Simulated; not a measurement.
# YbTl at 2 levels of theory: results, times and hardware

The system is a crystal of composition YbTl. A relaxation of the atoms at the r²SCAN level (8 atoms, 3×5×4 k mesh) finished in 4.8 min, on 2 threads of an Arm Neoverse V2, building on an earlier run.

Starting cell: 8 atoms, space group Pnma, edges of 8.697, 4.892 and 6.629 Å, angles of 90°, 35.25 Å³ per atom. Relaxation of the atoms, run with an electronic-structure code. Further output: DOS, Bader charges, populations and fields on a grid. Settings: plane waves to 500 eV with PAW; a 3×5×4 k mesh; no spin polarisation; started from an earlier run. r²SCAN took 4.8 min on 2 threads of an Arm Neoverse V2. Result: no gap.

Another cell: 8 atoms, space group Pnma, edges of 8.232, 5.065 and 6.541 Å, angles of 90°, 34.09 Å³ per atom. Single point with forces, stress, bands on a path, DOS, Bader charges, populations and fields on a grid, computed with an electronic-structure code. Settings: plane waves to 420 eV with PAW; a 3×5×4 k mesh; spin-polarised; started from an earlier run. PBE took 10 min on 1 thread of an AMD EPYC 7R43 (Zen 3). Result: no gap, pressure −0.9 GPa, largest force 1.372 eV/Å.

The forces show that the atoms are well away from equilibrium.

The r²SCAN run was launched with `dft run input.yaml --threads 2 --pin off --max-ram 2560MiB --backend cpu --events-out ev --progress --plain --runs-dir out`.

Times are wall-clock times, each measured once on a shared host, where other jobs can slow it. The times of the program are those of a development build of December 2026. Some runs may not have reached the lowest state. Results belong to these settings; their convergence is not shown here.
